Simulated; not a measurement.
# C5H5F3: results and run times by method

C5H5F3 has 13 atoms, and is taken here with a charge of −1 and with spin multiplicity 2. A run at the r²SCAN+rVV10/aug-cc-pVDZ level (229 basis functions) needed 6.0 min, on 4 threads of an Arm Neoverse V1. Every run below took under ten minutes.

Neighbour distances: C–F 1.35 to 1.37 Å, C–C 1.33 to 1.54 Å, C–H 1.08 to 1.09 Å. Single point with forces, run with an electronic-structure code. Settings: aug-cc-pVDZ (229 functions); unrestricted. r²SCAN+rVV10 took 6.0 min on 4 threads of an Arm Neoverse V1. Result: energy −492.76399 hartree.

Another geometry was used too. Neighbour distances: C–F 1.35 to 1.43 Å, C–C 1.32 to 1.55 Å, C–H 0.99 to 1.15 Å. The geometry need not be a minimum. Single point with forces, run with an electronic-structure code. Settings: aug-cc-pVTZ (483 functions); unrestricted. HF took 4.7 min on 4 threads of an Arm Neoverse V1. Result: energy −490.69149 hartree.

The r²SCAN+rVV10/aug-cc-pVDZ run was launched with `dft run in.yaml --threads 4 --pin off --events-out ev --progress --plain --max-ram 11315MiB`.

Each time is the wall time of a single run on a host shared with other jobs, which makes it rough. The program was a development build of December 2026, and later builds may differ in speed. Unless noted, its times include a search for a lower state from other starts. Results belong to these settings; their convergence is not shown here.
